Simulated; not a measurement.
Timings for C2H3Cl2In: PBE, CCSD(T) and more

C2H3Cl2In (SMILES C=[CH][In]([Cl])[Cl]) has 8 atoms, and is taken here as neutral and with spin multiplicity 1. A run at the CCSD(T)/def2-TZVPP level (238 basis functions) needed 2.7 min, on 4 threads of an Arm Neoverse V2. Every run below took under five minutes.

Neighbour distances: In–Cl 2.32 Å, In–C 2.11 Å, C–C 1.33 Å, C–H 1.09 Å. Single points, run with an electronic-structure code. Settings: core potential. Each one ran with 4 threads of an Arm Neoverse V2.

Method      Basis                       Energy (hartree)  Correlation energy (hartree)  HOMO–LUMO gap (eV)  Dipole (D)  Wall time  Notes
BLYP-D4     def2-TZVPP (238 functions)  −1188.61597       –                             4.45                –           2.5 s
revPBE-D4   def2-TZVPP (238 functions)  −1188.56270       –                             4.56                –           2.2 s
B97M-V      def2-TZVPP (238 functions)  −1188.45495       –                             4.97                –           12 s
r²SCAN-D4   def2-TZVPP (238 functions)  −1188.65229       –                             4.98                3.79        6.0 s      also forces
HSE06-D4    def2-TZVPP (238 functions)  −1188.27245       –                             5.83                –           3.9 s
PBE0-D4     def2-TZVPP (238 functions)  −1188.29390       –                             6.59                –           3.6 s
r²SCANh-D4  def2-TZVPP (238 functions)  −1188.63231       –                             5.74                –           6.0 s
PBE-QIDH    def2-TZVPP (238 functions)  −1187.90513       –                             –                   –           6.5 s      16 frozen orbitals
MP2         def2-QZVPP (426 functions)  −1187.08762       −1.22062                      –                   –           15 s       16 frozen orbitals
RPA@PBE     def2-TZVPP (238 functions)  −1187.30051       −1.52970                      –                   –           4.7 s      16 frozen orbitals
CCSD(T)     def2-TZVPP (238 functions)  −1186.89171       −1.05484                      –                   –           2.7 min    16 frozen orbitals

At the same numerical settings on the same kind of machine, PBE-QIDH/def2-TZVPP took about 2.6 times as long as BLYP-D4/def2-TZVPP, RPA@PBE/def2-TZVPP about 1.9 times and CCSD(T)/def2-TZVPP about 65 times. No ratio to BLYP-D4/def2-TZVPP is drawn for r²SCAN-D4/def2-TZVPP or MP2/def2-QZVPP, since the runs differ in settings.

Another geometry was used too. Neighbour distances: In–Cl 2.34 to 2.35 Å, In–C 2.13 Å, C–C 1.34 Å, C–H 1.10 Å. Single points, run with an electronic-structure code. Settings: no search from other starts; core potential; started from an earlier run.

Method   Basis                       Energy (hartree)  Correlation energy (hartree)  HOMO–LUMO gap (eV)  Wall time  Hardware                                            Notes
PBE-D4   def2-TZVP (204 functions)   −1188.21154       –                             4.47                2.3 s      2 threads, AMD EPYC 7R13 (Zen 3)
CCSD(T)  def2-TZVPP (238 functions)  −1186.89107       −1.05542                      –                   4.4 s      1 × NVIDIA H100 + 2 threads, AMD EPYC 7R13 (Zen 3)  16 frozen orbitals

No cost ratio is given, since the runs differ in hardware and settings.

The CCSD(T)/def2-TZVPP (CPU) run was launched with:
    dft run in.yaml --threads 4 --pin off --events-out ev --progress --plain --max-ram 10444MiB

Each time is the wall time of a single run on a shared host, where other jobs can slow it. Other jobs may have used the GPU too. The times of the program are those of a development build of December 2026. Unless noted, its times include a search for a lower state from other starts. The results hold for the settings shown, and need not be converged.
